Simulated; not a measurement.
# Timings for AlBGeH4Cl2: HF and r²SCAN

AlBGeH4Cl2 has 9 atoms, and is taken here as neutral and with spin multiplicity 1. A run at the r²SCAN-D4/def2-SVP level (120 basis functions) finished in 1.8 s, on 2 threads of an Intel Xeon 6975P-C (Granite Rapids). Every run below took under ten seconds.

Neighbour distances include: Ge–Cl 2.51 Å, Al–Ge 2.48 Å, B–Ge 2.08 Å, Al–Cl 2.02 to 2.24 Å. Single points, run with an electronic-structure code. Each run used 2 threads of an Intel Xeon 6975P-C (Granite Rapids).

| Method | Basis | Energy (hartree) | HOMO–LUMO gap (eV) | Wall time | Notes |
| --- | --- | --- | --- | --- | --- |
| r²SCAN-D4 | def2-SVP (120 functions) | −3266.38613 | 2.52 | 1.8 s | no search from other starts |
| HF | STO-3G (54 functions) | −3226.70507 | – | 0.34 s |  |

No ratio is drawn from the two times, since the runs differ in settings.

The r²SCAN-D4/def2-SVP run was launched with `dft run input.yaml --threads 2 --pin off --max-ram 4350MiB --events-out events.jsonl --progress --plain --runs-dir runs`.

Times are wall-clock times, each measured once on a host shared with other jobs, which makes it rough. The times of the program are those of a development build of December 2026. Unless noted, its times include a search for a lower state from other starts. The results hold for the settings shown, and need not be converged.
